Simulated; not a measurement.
# Timings for CHInN: HF and r²SCAN

CHInN (SMILES [C-]#[N+][InH]) has 4 atoms, and is taken here as neutral and with spin multiplicity 2. A run at the r²SCAN-D4/def2-SVP level (59 basis functions) finished in 2.9 s, on 1 thread of an Arm Neoverse V1. Every run below took under ten seconds.

Neighbour distances: In–N 2.23 Å, C–N 1.16 Å, In–H 2.15 Å. Single points, computed with an electronic-structure code. Settings: unrestricted. Each run used 1 thread of an Arm Neoverse V1.

| Method | Basis | Energy (hartree) | Wall time | Notes |
| --- | --- | --- | --- | --- |
| r²SCAN-D4 | def2-SVP (59 functions) | −283.44620 | 2.9 s | no search from other starts; core potential |
| HF | STO-3G (38 functions) | −5774.48957 | 0.64 s |  |

No cost ratio is given, since the runs differ in settings.

The r²SCAN-D4/def2-SVP run was launched with `dft run input.yaml --threads 1 --pin off --max-ram 2610MiB --events-out events.jsonl --progress --plain --runs-dir runs`.

Times are wall-clock times, each measured once on a host shared with other jobs, which makes it rough. The times of the program are those of a development build of December 2026. Unless noted, its times include a search for a lower state from other starts. The results hold for the settings shown, and need not be converged.
